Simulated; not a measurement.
# How long does r²SCAN take for NaSr2?

The system is a crystal of composition NaSr2. A run at the r²SCAN level (3 atoms, 12×12×12 k mesh) needed 23 s, on 1 thread of an AMD EPYC 9R45 (Zen 5).

Starting cell: 3 atoms, space group R-3m, edges of 4.748 Å, angles of 61.2°, 25.90 Å³ per atom. Relaxation of cell and atoms, run with an electronic-structure code. Settings: plane waves to 420 eV with PAW; a 5×5×5 k mesh; no spin polarisation. PBE took 9.9 s on 1 thread of an AMD EPYC 9R45 (Zen 5). Result: relaxed volume 55.23 Å³/atom, no gap.

Another cell: 3 atoms, space group R-3m, edges of 10.257 Å, angles of 23.6°, 50.78 Å³ per atom. Single point with forces and stress, run with an electronic-structure code. Settings: plane waves to 500 eV with PAW; a 12×12×12 k mesh; no spin polarisation. r²SCAN took 23 s on 1 thread of an AMD EPYC 9R45 (Zen 5). Result: no gap, pressure 0.3 GPa, largest force 0.018 eV/Å.

The r²SCAN run was launched with `dft run input.yaml --threads 1 --pin off --max-ram 2560MiB --backend cpu --events-out ev --progress --plain --runs-dir out`.

Each time is the wall time of a single run on a shared host, where other jobs can slow it. The program was a development build of December 2026, and later builds may differ in speed. The results hold for the settings shown, and need not be converged.
